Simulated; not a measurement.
What HF and r²SCAN cost for C3H8MgO

C3H8MgO has 13 atoms, and is taken here as neutral and with spin multiplicity 1. A run at the r²SCAN-D4/def2-SVP level (114 basis functions) finished in 7.9 s, on 2 threads of an Intel Xeon at 2.5 GHz (Skylake/Cascade Lake).

Neighbour distances include: Mg–O 1.70 Å, Mg–C 2.44 to 2.45 Å, C–C 1.33 to 1.49 Å, Mg–H 1.54 Å. Single points, computed with an electronic-structure code. Each one ran with 2 threads of an Intel Xeon at 2.5 GHz (Skylake/Cascade Lake).

Method     Basis                     Energy (hartree)  Wall time  Notes
r²SCAN-D4  def2-SVP (114 functions)  −394.05624        7.9 s      no search from other starts
HF         STO-3G (37 functions)     −387.73438        1.7 s

No cost ratio is given, since the runs differ in settings.

The r²SCAN-D4/def2-SVP run was launched with:
    dft run input.yaml --threads 2 --pin off --max-ram 4350MiB --events-out events.jsonl --progress --plain --runs-dir runs

Times are wall-clock times, each measured once on a host shared with other jobs, which makes it rough. The program was a development build of December 2026, and later builds may differ in speed. Unless noted, its times include a search for a lower state from other starts. The results hold for the settings shown, and need not be converged.
